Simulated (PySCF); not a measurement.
# How long does PBE0 take for C8H11P?

C8H11P (SMILES CC1=CP1C1=CCCC1) has 20 atoms, and is taken here as neutral and with spin multiplicity 1. An NMR calculation at the PBE0/pcSseg-1 level (215 basis functions) needed 42 s in PySCF, on 1 thread of an Arm Neoverse V2. Every run below took under a minute.

Neighbour distances: C–P 1.83 to 1.85 Å, C–C 1.31 to 1.54 Å, C–H 1.09 to 1.11 Å. NMR calculations, computed with PySCF 2.14.0 (with in-house routines). Settings: pcSseg-1 (215 functions); density fitting. Each one ran with 1 thread of an Arm Neoverse V2.

| Method | Mean C shielding (ppm) | Mean H shielding (ppm) | HOMO–LUMO gap (eV) | Wall time | Notes |
| --- | --- | --- | --- | --- | --- |
| CAM-B3LYP | 94.3 | 28.36 | 8.55 | 54 s |  |
| PBE0 | 97.9 | 28.14 | 6.19 | 42 s | continuum solvent, tetrahydrofuran |

No ratio is drawn from the two times, since the runs differ in settings.

Times are wall-clock times, each measured once on a shared host, where other jobs can slow it. Results belong to these settings; their convergence is not shown here.
